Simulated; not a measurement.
# The cost of calculations on CrB

CrB has 2 atoms, and is taken here with a charge of +1 and with spin multiplicity 5, which need not be its ground state. A run at the CCSDTQ/def2-SVP level (45 basis functions) took 81 s, on one NVIDIA H100 GPU and 2 threads of an AMD EPYC 7R13 (Zen 3).

Neighbour distances: Cr–B 2.12 Å. Single points, computed with an electronic-structure code. Settings: def2-SVP (45 functions); unrestricted.

| Method | Energy (hartree) | Correlation energy (hartree) | Wall time | Hardware | Notes |
| --- | --- | --- | --- | --- | --- |
| PBE | −1068.44470 | – | 9.0 s | 1 thread, AMD EPYC 7R13 (Zen 3) |  |
| r²SCAN | −1068.68333 | – | 14 s | 1 thread, AMD EPYC 7R13 (Zen 3) |  |
| HF | −1067.49309 | – | 3.3 s | 1 thread, AMD EPYC 7R13 (Zen 3) |  |
| B3LYP | −1068.74371 | – | 5.5 s | 1 thread, AMD EPYC 7R13 (Zen 3) |  |
| PBE0 | −1068.47602 | – | 5.5 s | 1 thread, AMD EPYC 7R13 (Zen 3) |  |
| ωB97M-V | −1068.64498 | – | 45 s | 1 thread, AMD EPYC 7R13 (Zen 3) |  |
| B2PLYP | −1068.41215 | – | 14 s | 1 thread, AMD EPYC 7R13 (Zen 3) | 10 frozen orbitals |
| RPA@PBE | −1067.70590 | −0.26883 | 12 s | 1 thread, AMD EPYC 7R13 (Zen 3) | 10 frozen orbitals |
| CCSD(T) | −1067.62506 | −0.13197 | 18 s | 1 thread, AMD EPYC 7R13 (Zen 3) | 10 frozen orbitals |
| CCSDTQ | −1067.62594 | −0.13285 | 81 s | 1 × NVIDIA H100 + 2 threads, AMD EPYC 7R13 (Zen 3) | 10 frozen orbitals |

No ratio to PBE is drawn for the higher levels, because of different hardware or searches for a lower state. ⟨S²⟩ of the unrestricted determinant reaches 6.97, against 6.00 for a pure spin state. CCSDTQ lies 0.88 millihartree below CCSD(T). The T1 diagnostic reaches 0.062, so coupled cluster is less dependable here than usual.

The CCSDTQ run was launched with `dft run in.yaml --threads 2 --pin off --events-out ev --progress --plain --max-ram 24576MiB --backend cuda --devices 0, --max-vram 18GiB`.

Times are wall-clock times, each measured once on a host shared with other jobs, which makes it rough. Other jobs may have used the GPU too. The times of the program are those of a development build of December 2026. Unless noted, its times include a search for a lower state from other starts. Results belong to these settings; their convergence is not shown here.
